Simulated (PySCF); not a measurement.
# What PBE and B3LYP cost for C11H8F4N2O

C11H8F4N2O (SMILES CC1=Nc2c(F)c(F)c(F)c(F)c2N(C)C(=O)C1) has 26 atoms, and is taken here as neutral and with spin multiplicity 1. An NMR calculation at the B3LYP/pcSseg-1 level (346 basis functions) needed 2.6 min in PySCF, on 1 thread of an AMD EPYC 9R14 (Zen 4). Every run below took under ten minutes.

Neighbour distances include: C–F 1.34 Å, C–O 1.21 Å, C–N 1.27 to 1.46 Å, C–C 1.38 to 1.52 Å. NMR calculations, run with PySCF 2.14.0 (with in-house routines). Settings: pcSseg-1 (346 functions); density fitting. Each run used 1 thread of an AMD EPYC 9R14 (Zen 4).
- PBE: 5.0 min; mean C shielding 65.8 ppm, mean H shielding 28.67 ppm, HOMO–LUMO gap 3.44 eV
- B3LYP: 2.6 min; mean C shielding 62.2 ppm, mean H shielding 28.86 ppm, HOMO–LUMO gap 5.01 eV
- PBE0: 3.7 min; mean C shielding 68.5 ppm, mean H shielding 28.73 ppm, HOMO–LUMO gap 5.40 eV

No ratio to PBE is drawn for B3LYP or PBE0, because of possibly different loads on the hosts. A busy host probably lengthened the runs of PBE and PBE0.

Times are wall-clock times, each measured once on a shared host, where other jobs can slow it. Results belong to these settings; their convergence is not shown here.
